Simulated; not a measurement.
# How long does r²SCAN take for LiMg14GaO16?

The system is a periodic cell of composition LiMg14GaO16. A run at the r²SCAN level (32 atoms, 5×3×3 k mesh) took 1.8 min, on 1 thread of an Arm Neoverse V2. Every run below took under five minutes.

Cell: 32 atoms, space group Pmmm, edges of 4.250, 8.496 and 8.501 Å, angles of 90°, 9.59 Å³ per atom. Single points with forces, stress, populations and field gradients, run with an electronic-structure code. Settings: a 5×3×3 k mesh; no spin polarisation. Each one ran with 1 thread of an Arm Neoverse V2.

| Method | Basis | Gap (eV) | Pressure (GPa) | Largest force (eV/Å) | Wall time |
| --- | --- | --- | --- | --- | --- |
| PBE | PAW, 420 eV | 3.80 | −0.3 | 0.058 | 59 s |
| r²SCAN | PAW, 500 eV | 4.54 | −5.9 | 0.328 | 1.8 min |

No cost ratio is given, since the runs differ in settings.

The r²SCAN run was launched with `dft run input.yaml --threads 1 --pin off --max-ram 2560MiB --backend cpu --events-out ev --progress --plain --runs-dir out`.

Each time is the wall time of a single run on a shared host, where other jobs can slow it. The program was a development build of December 2026, and later builds may differ in speed. Gaps are read on the k mesh, which can miss the band edges. Results belong to these settings; their convergence is not shown here.
